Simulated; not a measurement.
# Timings for SiH3TeOCl: HF and r²SCAN

SiH3TeOCl (SMILES [SiH3]O[Te]Cl) has 7 atoms, and is taken here as neutral and with spin multiplicity 1. A run at the r²SCAN-D4/def2-SVP level (91 basis functions) needed 6.9 s, on 1 thread of an Intel Xeon at 2.5 GHz (Skylake/Cascade Lake). Every run below took under ten seconds.

Neighbour distances: Te–Cl 2.31 Å, Te–O 1.96 Å, Si–O 1.63 Å, Si–H 1.45 to 1.46 Å. Single points, run with an electronic-structure code. Each one ran with 1 thread of an Intel Xeon at 2.5 GHz (Skylake/Cascade Lake).
- r²SCAN-D4 (def2-SVP, 91 functions; no search from other starts; core potential): 6.9 s; energy −1094.47088 hartree, HOMO–LUMO gap 2.35 eV
- HF (STO-3G, 53 functions): 3.3 s; energy −7362.91918 hartree

No ratio is drawn from the two times, since the runs differ in settings. A busy host probably lengthened the run of HF/STO-3G.

The r²SCAN-D4/def2-SVP run was launched with `dft run input.yaml --threads 1 --pin off --max-ram 2610MiB --events-out events.jsonl --progress --plain --runs-dir runs`.

Times are wall-clock times, each measured once on a host shared with other jobs, which makes it rough. The times of the program are those of a development build of December 2026. Unless noted, its times include a search for a lower state from other starts. Results belong to these settings; their convergence is not shown here.
